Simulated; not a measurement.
# Timings for CH5LiOSi: PBE, CCSD(T) and more

CH5LiOSi has 9 atoms, and is taken here as neutral and with spin multiplicity 1. A run at the CCSD(T)/def2-TZVPP level (193 basis functions) took 49 s, on 2 threads of an Arm Neoverse V2.

Neighbour distances include: Si–O 1.79 Å, Li–Si 2.35 Å, C–O 1.41 Å, Li–O 1.77 Å. Single points, run with an electronic-structure code. Settings: def2-TZVPP (193 functions). Each run used 2 threads of an Arm Neoverse V2.
- PBE-D4: 1.9 s; energy −413.11537 hartree
- r²SCAN-D4: 4.4 s; energy −413.32909 hartree
- B3LYP-D4: 2.3 s; energy −413.47068 hartree
- PBE0-D4: 2.6 s; energy −413.15441 hartree, HOMO–LUMO gap 4.11 eV
- ωB97M-V: 10 s; energy −413.34449 hartree
- CCSD(T) (7 frozen orbitals): 49 s; energy −412.74401 hartree, correlation energy −0.64688 hartree

At the same numerical settings on the same kind of machine, r²SCAN-D4 took about 2.2 times as long as PBE-D4, ωB97M-V about 5.1 times and CCSD(T) about 25 times.

The CCSD(T) run was launched with `dft run in.yaml --threads 2 --pin off --events-out ev --progress --plain --max-ram 4352MiB`.

Times are wall-clock times, each measured once on a host shared with other jobs, which makes it rough. The program was a development build of December 2026, and later builds may differ in speed. Unless noted, its times include a search for a lower state from other starts. The results hold for the settings shown, and need not be converged.
